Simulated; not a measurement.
# The cost of calculations on Sn31H36

Sn31H36 has 67 atoms, and is taken here with a charge of −1 and with spin multiplicity 2. A run at the PBE0-D4/def2-SVP level (986 basis functions) took 49 s, on one NVIDIA H100 GPU and 11 threads of an AMD EPYC 7R13 (Zen 3).

Neighbour distances: Sn–Sn 2.80 to 2.82 Å, Sn–H 1.72 to 1.73 Å. Single points, computed with an electronic-structure code. Settings: def2-SVP (986 functions); unrestricted; no search from other starts; density fitting; core potential. Hardware for each run: one NVIDIA H100 GPU and 11 threads of an AMD EPYC 7R13 (Zen 3).

| Method | Energy (hartree) | Wall time | Notes |
| --- | --- | --- | --- |
| LDA | −6655.24233 | 13 s | started from an earlier run |
| PBE-D4 | −6665.79810 | 15 s | started from an earlier run |
| PBE0-D4 | −6666.16075 | 49 s |  |

No ratio to PBE-D4 is drawn for PBE0-D4, since the runs differ in settings.

The PBE0-D4 run was launched with `dft run in.yaml --threads 11 --pin off --events-out ev --progress --plain --max-ram 174080MiB --backend cuda --devices 0, --max-vram 75GiB`.

Times are wall-clock times, each measured once on a host shared with other jobs, which makes it rough. The times of the program are those of a development build of December 2026. The results hold for the settings shown, and need not be converged.
